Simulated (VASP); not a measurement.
# How long does r²SCAN take for Co4NiSi6?

The system is a supercell of composition Co4NiSi6. A run at the r²SCAN level (11 atoms, 3×3×3 k mesh) needed 15 min in VASP, with 1 MPI rank on an AMD EPYC (Zen 5).

Cell: 11 atoms, edges of 5.360 Å, angles of 90°, 14.00 Å³ per atom. Single points with forces, stress, populations and fields on a grid, computed with VASP 6.6.1. Settings: spin-polarised. Hardware for each run: 1 MPI rank on an AMD EPYC (Zen 5).

| Method | Basis | k mesh | Gap (eV) | Pressure (GPa) | Largest force (eV/Å) | Wall time |
| --- | --- | --- | --- | --- | --- | --- |
| PBE | PAW (Co, Ni, Si), 520 eV | 6×6×6 | none | −0.5 | 0.100 | 34 min |
| r²SCAN | PAW (Co, Ni, Si), 580 eV | 3×3×3 | none | −4.8 | 0.203 | 15 min |

No ratio is drawn from the two times, since the runs differ in settings. The time of r²SCAN includes a first step with PBE, which took 4.7 min.

Each step of the r²SCAN run was launched with `mpirun -np 1 vasp_std > vasp.out`.

Each time is the wall time of a single run on a host shared with other jobs, which makes it rough. Results belong to these settings; their convergence is not shown here.
